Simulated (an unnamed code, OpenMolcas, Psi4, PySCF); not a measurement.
# GeH3F: results and run times by method

GeH3F (SMILES [F][GeH3]) has 5 atoms, and is taken here as neutral and with spin multiplicity 3, which need not be its ground state. A run at the CCSD(T)/aug-cc-pVDZ level (86 basis functions) finished in 1.7 min in the unnamed code, on 1 thread of an Arm Neoverse V2.

Neighbour distances: Ge–F 1.74 Å, Ge–H 1.53 Å. Single points, run with the unnamed code. Settings: unrestricted.

| Method | Basis | Energy (hartree) | Correlation energy (hartree) | Wall time | Hardware | Notes |
| --- | --- | --- | --- | --- | --- | --- |
| BLYP | aug-cc-pVDZ (86 functions) | −2178.43806 | – | 62 s | 1 thread, Arm Neoverse V2 |  |
| PBE | aug-cc-pVDZ (86 functions) | −2177.98242 | – | 37 s | 1 thread, Arm Neoverse V2 |  |
| r²SCAN | aug-cc-pVDZ (86 functions) | −2178.33563 | – | 84 s | 1 thread, Arm Neoverse V2 |  |
| HF | aug-cc-pVDZ (86 functions) | −2176.26828 | – | 23 s | 1 thread, Arm Neoverse V2 |  |
| B3LYP | aug-cc-pVDZ (86 functions) | −2178.43505 | – | 63 s | 1 thread, Arm Neoverse V2 |  |
| HSE06 | aug-cc-pVDZ (86 functions) | −2178.02069 | – | 53 s | 1 thread, Arm Neoverse V2 |  |
| PBE0 | aug-cc-pVDZ (86 functions) | −2178.02397 | – | 53 s | 1 thread, Arm Neoverse V2 |  |
| B2PLYP | aug-cc-pVDZ (86 functions) | −2177.89744 | – | 1.8 min | 1 thread, Arm Neoverse V2 | 10 frozen orbitals |
| MP2 | aug-cc-pVDZ (86 functions) | −2176.60879 | −0.34051 | 27 s | 1 thread, Arm Neoverse V2 | 10 frozen orbitals |
| RPA@PBE0 | aug-cc-pVDZ (86 functions) | −2176.77427 | −0.54165 | 67 s | 1 thread, Arm Neoverse V2 | 10 frozen orbitals |
| CCSD(T) | aug-cc-pVDZ (86 functions) | −2176.64785 | −0.37957 | 1.7 min | 1 thread, Arm Neoverse V2 | 10 frozen orbitals |
| CCSDT | STO-3G (26 functions) | −2151.30691 | −0.05790 | 7.5 s | 1 thread, Arm Neoverse V1 | 10 frozen orbitals |
| CCSDT(Q) | STO-3G (26 functions) | −2151.30693 | −0.05792 | 8.7 s | 1 thread, Arm Neoverse V1 | 10 frozen orbitals |
| full CI | STO-3G (26 functions) | −2151.30694 | – | 26 s | 1 thread, Arm Neoverse V1 | 10 frozen orbitals |

No ratio to PBE/aug-cc-pVDZ is drawn for the higher levels, because of different hardware or settings or searches for a lower state. MP2/aug-cc-pVDZ gives 90 % of the correlation energy of CCSD(T)/aug-cc-pVDZ.

The geometry is the same as above. Single points, run with Psi4 1.11. Settings: aug-cc-pVDZ (86 functions); unrestricted.

| Method | Energy (hartree) | Correlation energy (hartree) | Dipole (D) | Notes |
| --- | --- | --- | --- | --- |
| SVWN5 | −2174.58595 | – | 3.03 | also forces |
| r²SCAN | −2178.33545 | – | 0.81 |  |
| HF | −2176.26570 | – | 1.83 | also forces |
| HSE06 | −2178.02705 | – | 1.08 |  |
| DSD-PBEP86 | −2177.33829 | – | – | 10 frozen orbitals; density fitting for correlation |
| MP2 | −2176.60877 | −0.34307 | – | 10 frozen orbitals |
| MP3 | −2176.61870 | −0.35300 | – | 10 frozen orbitals |
| CCSD | −2176.63445 | −0.36874 | – | 10 frozen orbitals |

No ratio to SVWN5 is drawn for the higher levels, since the runs differ in hardware or settings. MP2 gives 93 % of the correlation energy of CCSD. The T1 diagnostic reaches 0.055, so coupled cluster is less dependable here than usual.

The geometry is the same as above. Single points, run with PySCF 2.14.0. Settings: aug-cc-pVDZ (86 functions); unrestricted.

| Method | Energy (hartree) | Correlation energy (hartree) | Dipole (D) | Notes |
| --- | --- | --- | --- | --- |
| r²SCAN | −2178.33561 | – | 0.81 |  |
| B3LYP | −2178.43481 | – | 1.09 |  |
| B2PLYP | −2177.89744 | – | – | 10 frozen orbitals |
| CCSD(T) | −2176.64809 | −0.38239 | – | 10 frozen orbitals |

The geometry is the same as above. Single points, computed with OpenMolcas 26.06. Settings: aug-cc-pVDZ (86 functions); unrestricted. Each run used 1 thread of an Arm Neoverse V2.

| Method | Energy (hartree) | Dipole (D) |
| --- | --- | --- |
| PBE | −2177.98240 | 3.09 |
| r²SCAN | −2178.33491 | 0.86 |
| HF | −2176.26828 | 2.05 |
| B3LYP | −2178.43505 | 1.05 |

The CCSD(T)/aug-cc-pVDZ (unnamed code) run was launched with `dft run molecule.yaml --threads 1 --pin off --max-ram 3480MiB --events-out events.jsonl --progress --plain --runs-dir runs`.

Each time is the wall time of a single run on a host shared with other jobs, which makes it rough. The unnamed code was a development build of December 2026, and later builds may differ in speed. Unless noted, its times include a search for a lower state from other starts. Results belong to these settings; their convergence is not shown here.
